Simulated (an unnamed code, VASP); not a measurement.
# Cd3BiP3 at 2 levels of theory: results, times and hardware

The system is a crystal of composition Cd3BiP3. A relaxation of cell and atoms at the r²SCAN+rVV10 level (7 atoms, 4×4×4 k mesh) needed 13 min in VASP, with 1 MPI rank on an AMD EPYC (Zen 5).

Starting cell: 7 atoms, space group Pm-3m, edges of 5.539 Å, angles of 90°, 24.28 Å³ per atom. Relaxation of cell and atoms, computed with VASP 6.6.1. Settings: plane waves to 550 eV with PAW (Bi_d, Cd, P); a 4×4×4 k mesh; no spin polarisation. r²SCAN+rVV10 took 13 min with 1 MPI rank on an AMD EPYC (Zen 5). Result: relaxed volume 24.87 Å³/atom, no gap.

The time of r²SCAN+rVV10 includes a first relaxation with PBE, which took 95 s.

Starting cell: 7 atoms, space group P1, edges of 5.564, 5.569 and 5.467 Å, angles of 88.3°, 89.6° and 89.8°, 24.19 Å³ per atom. Relaxation of cell and atoms, run with the unnamed code. Settings: plane waves to 420 eV with PAW; a 4×4×4 k mesh; no spin polarisation; PBEsol on 4 threads of an Arm Neoverse V1. Result: relaxed volume 23.20 Å³/atom, gap 0.17 eV.

Each step of the r²SCAN+rVV10 run was launched with `mpirun -np 1 vasp_std > vasp.out`.

Each time is the wall time of a single run on a host shared with other jobs, which makes it rough. Gaps are read on the k mesh, which can miss the band edges. The results hold for the settings shown, and need not be converged.
